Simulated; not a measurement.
# Timings for LaSi11N15: PBE and r²SCANh

The system is a supercell of composition LaSi11N15 with a charge of +2 per cell. A run at the r²SCANh level (27 atoms, 1×1×1 shifted k mesh) needed 20 s, on 8 threads of an Arm Neoverse V1.

Cell: 27 atoms, edges of 7.663, 7.663 and 5.852 Å, angles of 90°, 90° and 120°, 11.02 Å³ per atom. Single points with forces, run with an electronic-structure code. Settings: a 1×1×1 shifted k mesh; no spin polarisation. Hardware for each run: 8 threads of an Arm Neoverse V1.

| Method | Basis | Gap (eV) | Largest force (eV/Å) | Wall time |
| --- | --- | --- | --- | --- |
| PBE | PAW (an earlier set), 420 eV | 0.20 | 16.486 | 1.8 s |
| r²SCANh | PAW (an earlier set), 500 eV | 0.87 | 16.892 | 20 s |

No cost ratio is given, since the runs differ in settings. At one k point in this cell, the results of r²SCANh may be off. The forces show that the atoms are well away from equilibrium.

The r²SCANh run was launched with `dft run input.yaml --threads 8 --pin off --max-ram 18841MiB --backend cpu --events-out ev --progress --plain --runs-dir out`.

Times are wall-clock times, each measured once on a shared host, where other jobs can slow it. The program was a development build of December 2026, and later builds may differ in speed. Gaps lie between the cell's highest filled and lowest empty level on the k mesh. The 1×1×1 mesh is coarse, and a denser one would cost more. Results belong to these settings; their convergence is not shown here.
